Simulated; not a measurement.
# How long does r²SCAN take for Zn48O47Cl?

The system is a supercell of composition Zn48O47Cl. A run at the r²SCAN level (96 atoms, 1×1×1 shifted k mesh) took 15 s, on one NVIDIA H100 GPU and 4 threads of an AMD EPYC 7R13 (Zen 3). Every run below took under a minute.

Cell: 96 atoms, edges of 9.690, 11.189 and 10.429 Å, angles of 90°, 11.78 Å³ per atom. Single point with forces, populations and analysis of states, computed with an electronic-structure code. Settings: plane waves to 500 eV with PAW; a 1×1×1 shifted k mesh; spin-polarised; symmetry off. r²SCAN took 15 s on one NVIDIA H100 GPU and 4 threads of an AMD EPYC 7R13 (Zen 3). Result: no gap, largest force 0.075 eV/Å.

Starting cell: 96 atoms, edges of 9.690, 11.189 and 10.429 Å, angles of 90°, 11.78 Å³ per atom. Its atoms' positions may differ from those above. Relaxation of the atoms, run with an electronic-structure code. Further output: populations. Settings: plane waves to 420 eV with PAW; a 1×1×1 shifted k mesh; spin-polarised; symmetry off. PBEsol took 11 s on one NVIDIA H100 GPU and 4 threads of an AMD EPYC 7R13 (Zen 3). Result: no gap.

The r²SCAN run was launched with `dft run in.yaml --threads 4 --pin off --max-ram 42750MiB --runs-dir r --events-out ev --progress --plain --backend cuda --devices 0, --max-vram 37GiB`.

Each time is the wall time of a single run on a host shared with other jobs, which makes it rough. Other jobs may have used the GPU too. The times of the program are those of a development build of December 2026. With spin, its times can include a search for a lower state. The 1×1×1 mesh is coarse, and a denser one would cost more. Some runs may not have reached the lowest state. The results hold for the settings shown, and need not be converged.
